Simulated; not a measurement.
# How long does CCSD(T) take for SiNSeF?

SiNSeF (SMILES F[Si]#[N+][Se-]) has 4 atoms, and is taken here as neutral and with spin multiplicity 3, which need not be its ground state. A run at the CCSD(T)/def2-TZVPP level (152 basis functions) needed 11 min, on 1 thread of an Intel Xeon at 2.5 GHz (Skylake/Cascade Lake).

Neighbour distances: N–Se 1.69 Å, Si–F 1.63 Å, Si–N 1.74 Å. Single points, run with an electronic-structure code. Settings: unrestricted. Hardware for each run: 1 thread of an Intel Xeon at 2.5 GHz (Skylake/Cascade Lake).
- PBE0 (def2-TZVPD, 177 functions; also forces): 34 s; energy −2845.15710 hartree, dipole 2.08 D
- CCSD(T) (def2-TZVPP, 152 functions; 16 frozen orbitals): 11 min; energy −2843.58372 hartree, correlation energy −0.82957 hartree

No cost ratio is given, since the runs differ in settings.

The CCSD(T)/def2-TZVPP run was launched with `dft run input.yaml --threads 1 --pin off --max-ram 2610MiB --events-out events.jsonl --progress --plain --runs-dir runs`.

Times are wall-clock times, each measured once on a host shared with other jobs, which makes it rough. The times of the program are those of a development build of December 2026. Unless noted, its times include a search for a lower state from other starts. Results belong to these settings; their convergence is not shown here.
